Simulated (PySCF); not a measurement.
The cost of calculations on C6H6O

C6H6O (SMILES C=C(C)C#CC=O) has 13 atoms, and is taken here as neutral and with spin multiplicity 1. An NMR calculation at the PBE0/pcSseg-1 level (149 basis functions) took 21 s in PySCF, on 1 thread of an Arm Neoverse V2. Every run below took under a minute.

Neighbour distances: C–O 1.20 Å, C–C 1.21 to 1.50 Å, C–H 1.08 to 1.11 Å. NMR calculations, run with PySCF 2.14.0 (with in-house routines). Settings: pcSseg-1 (149 functions); density fitting. Each run used 1 thread of an Arm Neoverse V2.

Method     Mean C shielding (ppm)  Mean H shielding (ppm)  HOMO–LUMO gap (eV)  Wall time  Notes
CAM-B3LYP  70.6                    27.12                   7.56                14 s
PBE0       73.7                    26.99                   5.26                21 s       also field gradients and fields on a grid
ωB97X-D    72.2                    27.00                   8.62                19 s       continuum solvent, chloroform

No ratio to CAM-B3LYP is drawn for PBE0 or ωB97X-D, since the runs differ in settings.

Each time is the wall time of a single run on a shared host, where other jobs can slow it. Results belong to these settings; their convergence is not shown here.
